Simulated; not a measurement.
Al2N2H8: results and run times by method

Al2N2H8 (SMILES [NH3+][AlH2-][NH+]=[AlH2-]) has 12 atoms, and is taken here as neutral and with spin multiplicity 1. A run at the r²SCAN-D4/def2-SVP level (104 basis functions) finished in 2.2 s, on 2 threads of an Arm Neoverse V2.

Neighbour distances: Al–N 1.78 to 2.05 Å, Al–H 1.54 to 1.56 Å, N–H 1.02 Å. Single points, computed with an electronic-structure code. Hardware for each run: 2 threads of an Arm Neoverse V2.

Method     Basis                     Energy (hartree)  HOMO–LUMO gap (eV)  Wall time  Notes
r²SCAN-D4  def2-SVP (104 functions)  −598.88697        4.66                2.2 s      no search from other starts
HF         STO-3G (36 functions)     −590.22230        –                   0.14 s

No cost ratio is given, since the runs differ in settings.

The r²SCAN-D4/def2-SVP run was launched with:
    dft run input.yaml --threads 2 --pin off --max-ram 5220MiB --events-out events.jsonl --progress --plain --runs-dir runs

Times are wall-clock times, each measured once on a shared host, where other jobs can slow it. The program was a development build of December 2026, and later builds may differ in speed. Unless noted, its times include a search for a lower state from other starts. Results belong to these settings; their convergence is not shown here.
